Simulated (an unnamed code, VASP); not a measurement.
# CaCd2As2: results and run times by method

The system is a crystal of composition CaCd2As2. A relaxation of cell and atoms at the r²SCAN+rVV10 level (10 atoms, 6×6×6 k mesh) needed 4.9 min in the unnamed code, on 4 threads of an Intel Xeon Platinum 8259CL (Cascade Lake).

Starting cell: 10 atoms, space group I4_1/amd, edges of 7.927 Å, angles of 134.2°, 134.2° and 66.8°, 25.20 Å³ per atom. Relaxation of cell and atoms, run with the unnamed code. Further output: fields on a grid. Settings: plane waves to 500 eV with PAW; a 6×6×6 k mesh; no spin polarisation. r²SCAN+rVV10 took 4.9 min on 4 threads of an Intel Xeon Platinum 8259CL (Cascade Lake). Result: relaxed volume 25.76 Å³/atom, gap 0.35 eV.

The cell is the same as at the start above. Single point with forces and stress, run with VASP 6.6.1. Settings: plane waves to 500 eV with PAW (As, Ca_sv, Cd); a 4×4×4 k mesh; no spin polarisation; PBEsol. Result: no gap, pressure 0.4 GPa, largest force 0.081 eV/Å.

The r²SCAN+rVV10 run was launched with `dft run input.yaml --threads 4 --pin off --max-ram 4608MiB --backend cpu --events-out ev --progress --plain --runs-dir out`.

Times are wall-clock times, each measured once on a host shared with other jobs, which makes it rough. The unnamed code was a development build of December 2026, and later builds may differ in speed. Gaps are read on the k mesh, which can miss the band edges. The results hold for the settings shown, and need not be converged.
